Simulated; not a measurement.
# Sr3CaSe4 at 2 levels of theory: results, times and hardware

The system is a crystal of composition Sr3CaSe4. A run at the r²SCAN level (8 atoms, 4×4×4 k mesh) took 14 s, on 2 threads of an Arm Neoverse V1. Every run below took under a minute.

Cell: 8 atoms, space group Pm-3m, edges of 6.199 Å, angles of 90°, 29.78 Å³ per atom. Single points with forces, stress and bands on a path, run with an electronic-structure code. Settings: a 4×4×4 k mesh; no spin polarisation. Hardware for each run: 2 threads of an Arm Neoverse V1.
- PBE (plane waves to 420 eV with PAW): 6.7 s; gap 2.18 eV, pressure 0.5 GPa
- r²SCAN (plane waves to 500 eV with PAW): 14 s; gap 2.63 eV, pressure 0.0 GPa

No cost ratio is given, since the runs differ in settings.

The r²SCAN run was launched with `dft run input.yaml --threads 2 --pin off --max-ram 3686MiB --backend cpu --events-out ev --progress --plain --runs-dir out`.

Each time is the wall time of a single run on a shared host, where other jobs can slow it. The program was a development build of December 2026, and later builds may differ in speed. Gaps are read on the k mesh, which can miss the band edges. The results hold for the settings shown, and need not be converged.
